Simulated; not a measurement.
# What PBE and CCSD(T) cost for ZrSiNH4F3

ZrSiNH4F3 has 10 atoms, and is taken here as neutral and with spin multiplicity 3, which need not be its ground state. A run at the CCSD(T)/def2-SVP level (125 basis functions) finished in 1.7 min, on 4 threads of an Arm Neoverse V1, building on an earlier run. Every run below took under five minutes.

Neighbour distances include: Zr–F 1.92 to 1.93 Å, Zr–N 2.37 Å, Si–N 1.79 Å, Si–H 1.49 Å. Single points, computed with an electronic-structure code. Settings: unrestricted; no search from other starts. Each run used 4 threads of an Arm Neoverse V1.

| Method | Basis | Energy (hartree) | Correlation energy (hartree) | Wall time | Notes |
| --- | --- | --- | --- | --- | --- |
| PBE-D4 | def2-TZVP (225 functions) | −693.10589 | – | 4.4 s | core potential; started from an earlier run |
| B97M-V | def2-TZVP (225 functions) | −693.40636 | – | 18 s | core potential; started from an earlier run |
| r²SCAN-D4 | def2-TZVP (225 functions) | −693.44108 | – | 11 s | core potential; started from an earlier run |
| HF | STO-3G (60 functions) | −4139.26536 | – | 0.65 s |  |
| HSE06-D4 | def2-TZVP (225 functions) | −693.07975 | – | 8.5 s | core potential; started from an earlier run |
| PBE0-D4 | def2-TZVP (225 functions) | −693.10313 | – | 8.5 s | core potential; started from an earlier run |
| MP2 | def2-TZVP (225 functions) | −692.28376 | −1.33262 | 6.5 s | 9 frozen orbitals; core potential; started from an earlier run |
| CCSD(T) | def2-SVP (125 functions) | −691.48836 | −1.09039 | 1.7 min | 9 frozen orbitals; core potential; started from an earlier run |

No ratio to PBE-D4/def2-TZVP is drawn for the higher levels, because of different settings or a start from an earlier run.

The CCSD(T)/def2-SVP run was launched with `dft run in.yaml --threads 4 --pin off --events-out ev --progress --plain --max-ram 4787MiB`.

Times are wall-clock times, each measured once on a host shared with other jobs, which makes it rough. The times of the program are those of a development build of December 2026. The results hold for the settings shown, and need not be converged.
